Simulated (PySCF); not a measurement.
The cost of calculations on C5H3O2S

C5H3O2S (SMILES CC(=S)C#CC(=O)[O-]) has 11 atoms, and is taken here with a charge of −1 and with spin multiplicity 1. A run at the B3LYP-D3(BJ)/ma-def2-SVP level (163 basis functions) finished in 21 s in PySCF, on 1 thread of an Intel Xeon at 2.5 GHz. Every run below took under five minutes.

Neighbour distances: C–S 1.66 Å, C–O 1.24 Å, C–C 1.23 to 1.51 Å, C–H 1.10 Å. Single points, run with PySCF 2.14.0 (with in-house routines). Settings: density fitting. Each one ran with 1 thread of an Intel Xeon at 2.5 GHz.

Method        Basis                        Energy (hartree)  HOMO–LUMO gap (eV)  Wall time  Notes
TPSS-D3(BJ)   cc-pVDZ (131 functions)      −741.13519        2.00                73 s       continuum solvent, 1,4-dioxane
B3LYP-D3(BJ)  ma-def2-SVP (163 functions)  −740.66240        3.27                21 s

No cost ratio is given, since the runs differ in settings.

Times are wall-clock times, each measured once on a shared host, where other jobs can slow it. The results hold for the settings shown, and need not be converged.
